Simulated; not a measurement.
# The cost of calculations on C4H4N2OS

C4H4N2OS (SMILES NC(=S)c1cnco1) has 12 atoms, and is taken here as neutral and with spin multiplicity 1. A run at the CCSD(T)/def2-SVP level (136 basis functions) needed 28 s, on 4 threads of an Arm Neoverse V1. Every run below took under a minute.

Neighbour distances include: C–S 1.67 Å, C–O 1.36 to 1.38 Å, C–N 1.31 to 1.38 Å, C–C 1.38 to 1.46 Å. Single points, run with an electronic-structure code. Hardware for each run: 4 threads of an Arm Neoverse V1.
- MP2 (def2-TZVPP, 315 functions; 12 frozen orbitals): 8.7 s; energy −736.63949 hartree, correlation energy −1.42905 hartree
- CCSD(T) (def2-SVP, 136 functions; 12 frozen orbitals): 28 s; energy −735.92154 hartree, correlation energy −1.23712 hartree

No cost ratio is given, since the runs differ in settings.

Another geometry was used too. Neighbour distances include: C–S 1.65 Å, C–O 1.34 to 1.37 Å, C–N 1.29 to 1.36 Å, C–C 1.37 to 1.44 Å. Single point, run with an electronic-structure code. Settings: def2-SVP (136 functions); no search from other starts. r²SCAN-D4 took 2.0 s on 4 threads of an Arm Neoverse V1. Result: energy −737.16249 hartree.

The CCSD(T)/def2-SVP run was launched with `dft run input.yaml --threads 4 --pin off --max-ram 7830MiB --events-out events.jsonl --progress --plain --runs-dir runs`.

Times are wall-clock times, each measured once on a shared host, where other jobs can slow it. The times of the program are those of a development build of December 2026. Unless noted, its times include a search for a lower state from other starts. The results hold for the settings shown, and need not be converged.
